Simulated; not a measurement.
# What r²SCAN and CCSD(T) cost for C3H7BGe

C3H7BGe (SMILES [BH]1CC=[CH][GeH2]1) has 12 atoms, and is taken here as neutral and with spin multiplicity 1. A run at the CCSD(T)/def2-SVP level (123 basis functions) took 23 s, on 2 threads of an Intel Xeon Platinum 8488C (Sapphire Rapids). Every run below took under a minute.

Neighbour distances include: Ge–C 1.95 Å, B–Ge 2.07 Å, C–C 1.35 to 1.52 Å, B–C 1.57 Å. Single points, computed with an electronic-structure code. Each one ran with 2 threads of an Intel Xeon Platinum 8488C (Sapphire Rapids).
- PBE0 (def2-SVPD, 174 functions; also forces): 8.4 s; energy −2219.53141 hartree, HOMO–LUMO gap 5.48 eV, dipole 1.25 D
- MP2 (def2-TZVPP, 270 functions; 13 frozen orbitals): 12 s; energy −2218.57255 hartree, correlation energy −0.84041 hartree
- CCSD(T) (def2-SVP, 123 functions; 13 frozen orbitals): 23 s; energy −2218.09845 hartree, correlation energy −0.78369 hartree

No ratio to PBE0/def2-SVPD is drawn for MP2/def2-TZVPP or CCSD(T)/def2-SVP, since the runs differ in settings.

Another geometry was used too. Neighbour distances include: Ge–C 1.95 Å, B–Ge 2.01 Å, C–C 1.33 to 1.51 Å, B–C 1.57 Å. Single point, run with an electronic-structure code. Settings: def2-SVP (123 functions); no search from other starts. r²SCAN-D4 took 2.1 s on 2 threads of an Intel Xeon Platinum 8488C (Sapphire Rapids). Result: energy −2219.86416 hartree.

The CCSD(T)/def2-SVP run was launched with `dft run input.yaml --threads 2 --pin off --max-ram 4350MiB --events-out events.jsonl --progress --plain --runs-dir runs`.

Each time is the wall time of a single run on a host shared with other jobs, which makes it rough. The times of the program are those of a development build of December 2026. Unless noted, its times include a search for a lower state from other starts. The results hold for the settings shown, and need not be converged.
